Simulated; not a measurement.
# C3H9As: results and run times by method

C3H9As (SMILES CCC[AsH2]) has 13 atoms, and is taken here as neutral and with spin multiplicity 3, which need not be its ground state. A run at the B2GP-PLYP/6-31G* level (92 basis functions) needed 3.4 s, on 4 threads of an AMD EPYC 9R45 (Zen 5).

Neighbour distances: C–As 1.97 Å, C–C 1.52 Å, As–H 1.53 Å, C–H 1.09 to 1.10 Å. Single points, computed with an electronic-structure code. Each run used 4 threads of an AMD EPYC 9R45 (Zen 5).

| Method | Basis | Energy (hartree) | Wall time | Notes |
| --- | --- | --- | --- | --- |
| r²SCAN-D4 | def2-TZVP (195 functions) | −2355.35948 | 8.5 s | restricted open-shell |
| B2GP-PLYP | 6-31G* (92 functions) | −2354.38054 | 3.4 s | 12 frozen orbitals; unrestricted; also forces |

No cost ratio is given, since the runs differ in settings.

The B2GP-PLYP/6-31G* run was launched with `dft run in.yaml --threads 4 --pin off --events-out ev --progress --plain --max-ram 10444MiB`.

Each time is the wall time of a single run on a shared host, where other jobs can slow it. The times of the program are those of a development build of December 2026. Unless noted, its times include a search for a lower state from other starts. The results hold for the settings shown, and need not be converged.
